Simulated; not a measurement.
# The cost of calculations on AlSi2NH8

AlSi2NH8 (SMILES [AlH2][NH][SiH2][SiH3]) has 12 atoms, and is taken here as neutral and with spin multiplicity 1. A run at the CCSD(T)/def2-TZVPP level (269 basis functions) took 1.8 min, on 4 threads of an Arm Neoverse V1. Every run below took under five minutes.

Neighbour distances include: Si–Si 2.35 Å, Si–N 1.73 Å, Al–N 1.78 Å, Si–H 1.49 Å. Single points, computed with an electronic-structure code. Hardware for each run: 4 threads of an Arm Neoverse V1.

| Method | Basis | Energy (hartree) | Correlation energy (hartree) | HOMO–LUMO gap (eV) | Dipole (D) | Wall time | Notes |
| --- | --- | --- | --- | --- | --- | --- | --- |
| PBE-D4 | def2-TZVPP (269 functions) | −880.54953 | – | 4.44 | 0.87 | 2.8 s | also forces |
| r²SCAN-D4 | def2-TZVPP (269 functions) | −880.95133 | – | 5.02 | 0.90 | 6.0 s | also forces |
| PBE0-D4 | def2-TZVPP (269 functions) | −880.64074 | – | 6.34 | – | 3.5 s |  |
| ωB97M-V | def2-TZVPP (269 functions) | −880.96254 | – | 10.03 | 0.90 | 13 s | also forces |
| ωB97X-V | def2-TZVPP (269 functions) | −880.91799 | – | 10.49 | – | 9.5 s |  |
| B2PLYP | def2-TZVPP (269 functions) | −880.65626 | – | – | – | 6.0 s | 16 frozen orbitals |
| MP2 | def2-QZVPP (507 functions) | −879.60723 | −0.58800 | – | – | 23 s | 16 frozen orbitals |
| CCSD(T) | def2-TZVPP (269 functions) | −879.62325 | −0.63252 | – | – | 1.8 min | 16 frozen orbitals |

With matching settings and hardware, r²SCAN-D4/def2-TZVPP took about 2.1 times as long as PBE-D4/def2-TZVPP, and ωB97M-V/def2-TZVPP about 4.6 times. No ratio to PBE-D4/def2-TZVPP is drawn for the other higher levels, since the runs differ in settings.

The CCSD(T)/def2-TZVPP run was launched with `dft run in.yaml --threads 4 --pin off --events-out ev --progress --plain --max-ram 10444MiB`.

Each time is the wall time of a single run on a host shared with other jobs, which makes it rough. The program was a development build of December 2026, and later builds may differ in speed. Unless noted, its times include a search for a lower state from other starts. The results hold for the settings shown, and need not be converged.
